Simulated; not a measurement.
# W16H at 3 levels of theory: results, times and hardware

The system is a slab of composition W16H. A run at the r²SCAN level (17 atoms, 5×6×1 k mesh) needed 12 s, on one NVIDIA H100 GPU and 2 threads of an AMD EPYC 7R13 (Zen 3).

Cell: 17 atoms, edges of 6.320, 5.473 and 23.203 Å, angles of 90°, 90° and 54.7°. Single points with forces, computed with an electronic-structure code. Settings: a 5×6×1 k mesh; no spin polarisation. Each one ran with one NVIDIA H100 GPU and 2 threads of an AMD EPYC 7R13 (Zen 3).
- LDA (plane waves to 420 eV with PAW): 9.5 s; no gap, largest force 1.077 eV/Å
- PBE (plane waves to 420 eV with PAW): 11 s; no gap, largest force 0.615 eV/Å
- r²SCAN (plane waves to 500 eV with PAW): 12 s; no gap, largest force 0.674 eV/Å

No ratio to PBE is drawn for r²SCAN, since the runs differ in settings. The forces show that the atoms are well away from equilibrium.

Times are wall-clock times, each measured once on a host shared with other jobs, which makes it rough. Other jobs may have used the GPU too. The times of the program are those of a development build of December 2026. The results hold for the settings shown, and need not be converged.
